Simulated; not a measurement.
# Timings for C2ClF2Si: BLYP, CCSD(T) and more

C2ClF2Si (SMILES [C]#C[Si](F)(F)Cl) has 6 atoms, and is taken here as neutral and with spin multiplicity 2. A run at the CCSD(T)/cc-pV(T+d)Z level (198 basis functions) took 7.5 s, on one NVIDIA H100 GPU and 2 threads of an AMD EPYC 7R13 (Zen 3). Every run below took under a minute.

Neighbour distances: Si–Cl 2.01 Å, Si–F 1.57 Å, Si–C 1.80 Å, C–C 1.21 Å. Single points, run with an electronic-structure code. Settings: unrestricted.

| Method | Basis | Energy (hartree) | Correlation energy (hartree) | Dipole (D) | Wall time | Hardware | Notes |
| --- | --- | --- | --- | --- | --- | --- | --- |
| BLYP-D4 | def2-TZVPP (208 functions) | −1025.73012 | – | – | 12 s | 2 threads, AMD EPYC 7R13 (Zen 3) |  |
| revPBE-D4 | def2-TZVPP (208 functions) | −1025.53052 | – | – | 12 s | 2 threads, AMD EPYC 7R13 (Zen 3) |  |
| B97M-V | def2-TZVPP (208 functions) | −1025.49423 | – | – | 27 s | 2 threads, AMD EPYC 7R13 (Zen 3) |  |
| r²SCAN-D4 | def2-TZVPP (208 functions) | −1025.58085 | – | 1.19 | 15 s | 2 threads, AMD EPYC 7R13 (Zen 3) | also forces |
| HSE06-D4 | def2-TZVPP (208 functions) | −1025.17367 | – | – | 19 s | 2 threads, AMD EPYC 7R13 (Zen 3) |  |
| LC-ωPBE | def2-TZVPP (208 functions) | −1025.35753 | – | – | 12 s | 2 threads, AMD EPYC 7R13 (Zen 3) |  |
| PBE0-D4 | def2-TZVPP (208 functions) | −1025.19996 | – | – | 15 s | 2 threads, AMD EPYC 7R13 (Zen 3) |  |
| PBE-QIDH | def2-TZVPP (208 functions) | −1024.99221 | – | – | 10 s | 2 threads, AMD EPYC 7R13 (Zen 3) | 14 frozen orbitals |
| MP2 | cc-pV(Q+d)Z (348 functions) | −1024.39826 | −1.11237 | – | 13 s | 1 × NVIDIA H100 + 2 threads, AMD EPYC 7R13 (Zen 3) | 14 frozen orbitals |
| RPA@PBE | def2-TZVPP (208 functions) | −1024.80123 | −1.62868 | – | 17 s | 2 threads, AMD EPYC 7R13 (Zen 3) | 14 frozen orbitals |
| CCSD(T) | cc-pV(T+d)Z (198 functions) | −1024.36433 | −1.11037 | – | 7.5 s | 1 × NVIDIA H100 + 2 threads, AMD EPYC 7R13 (Zen 3) | 14 frozen orbitals |

No ratio to BLYP-D4/def2-TZVPP is drawn for the higher levels, because of different hardware or settings or searches for a lower state. ⟨S²⟩ of the unrestricted determinant reaches 1.18, against 0.75 for a pure spin state.

The CCSD(T)/cc-pV(T+d)Z run was launched with `dft run in.yaml --threads 2 --pin off --events-out ev --progress --plain --max-ram 22528MiB --backend cuda --devices 0, --max-vram 18GiB`.

Each time is the wall time of a single run on a shared host, where other jobs can slow it. Other jobs may have used the GPU too. The times of the program are those of a development build of December 2026. Unless noted, its times include a search for a lower state from other starts. Results belong to these settings; their convergence is not shown here.
